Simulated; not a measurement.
# Mn2Cu2 at 5 levels of theory: results, times and hardware

Mn2Cu2 has 4 atoms, and is taken here as neutral and with spin multiplicity 9, which need not be its ground state. A run at the PBE0-D4/def2-TZVP level (180 basis functions) finished in 44 s, on 4 threads of an Intel Xeon at 2.5 GHz, building on an earlier run.

Neighbour distances: Cu–Cu 2.32 Å, Mn–Cu 2.37 to 2.44 Å, Mn–Mn 2.76 Å. Single points, run with an electronic-structure code. Settings: def2-TZVP (180 functions); unrestricted; no search from other starts; started from an earlier run. Each one ran with 4 threads of an Intel Xeon at 2.5 GHz.

| Method | Energy (hartree) | Dipole (D) | Wall time | Notes |
| --- | --- | --- | --- | --- |
| PBE-D4 | −5582.12250 | 1.58 | 47 s | also forces |
| revPBE-D4 | −5582.67908 | – | 34 s |  |
| r²SCAN-D4 | −5582.99148 | – | 83 s |  |
| LC-ωPBE | −5582.18584 | – | 53 s |  |
| PBE0-D4 | −5582.12154 | – | 44 s |  |

No ratio to PBE-D4 is drawn for r²SCAN-D4, LC-ωPBE or PBE0-D4, since the runs differ in settings. ⟨S²⟩ of the unrestricted determinant reaches 21.18, against 20.00 for a pure spin state.

The PBE0-D4 run was launched with `dft run in.yaml --threads 4 --pin off --events-out ev --progress --plain --max-ram 4787MiB`.

Times are wall-clock times, each measured once on a host shared with other jobs, which makes it rough. The times of the program are those of a development build of December 2026. Results belong to these settings; their convergence is not shown here.
